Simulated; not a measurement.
# How long does RPA@PBE take for C6H16Ge?

C6H16Ge has 23 atoms, and is taken here as neutral and with spin multiplicity 1. A run at the RPA@PBE/def2-TZVP level (330 basis functions) needed 17 s, on 4 threads of an Arm Neoverse V1, building on an earlier run. Every run below took under a minute.

Neighbour distances: Ge–C 1.96 to 1.99 Å, C–C 1.53 Å, Ge–H 1.55 Å, C–H 1.10 to 1.11 Å. Single points, run with an electronic-structure code. Settings: no search from other starts. Each run used 4 threads of an Arm Neoverse V1.

| Method | Basis | Energy (hartree) | Correlation energy (hartree) | HOMO–LUMO gap (eV) | Dipole (D) | Wall time | Notes |
| --- | --- | --- | --- | --- | --- | --- | --- |
| PBE-D4 | def2-TZVP (330 functions) | −2314.72624 | – | 6.22 | 0.48 | 7.0 s | started from an earlier run; also forces |
| r²SCAN-D4 | def2-TZVP (330 functions) | −2315.21916 | – | 7.07 | – | 11 s | started from an earlier run |
| HF | STO-3G (64 functions) | −2285.57569 | – | 21.01 | – | 0.45 s |  |
| B3LYP-D4 | def2-TZVP (330 functions) | −2315.46789 | – | 7.66 | – | 11 s | started from an earlier run |
| CAM-B3LYP-D4 | def2-TZVP (330 functions) | −2315.36567 | – | 10.22 | – | 12 s | started from an earlier run |
| PBE0-D4 | def2-TZVP (330 functions) | −2314.83120 | – | 8.14 | – | 12 s | started from an earlier run |
| MP2 | def2-TZVP (330 functions) | −2313.28244 | −1.30042 | – | – | 12 s | 15 frozen orbitals; started from an earlier run |
| RPA@PBE | def2-TZVP (330 functions) | −2314.06028 | −2.16018 | – | – | 17 s | 15 frozen orbitals; started from an earlier run |

No ratio to PBE-D4/def2-TZVP is drawn for the higher levels, since the runs differ in settings.

The RPA@PBE/def2-TZVP run was launched with `dft run in.yaml --threads 4 --pin off --events-out ev --progress --plain --max-ram 4787MiB`.

Times are wall-clock times, each measured once on a host shared with other jobs, which makes it rough. The program was a development build of December 2026, and later builds may differ in speed. Results belong to these settings; their convergence is not shown here.
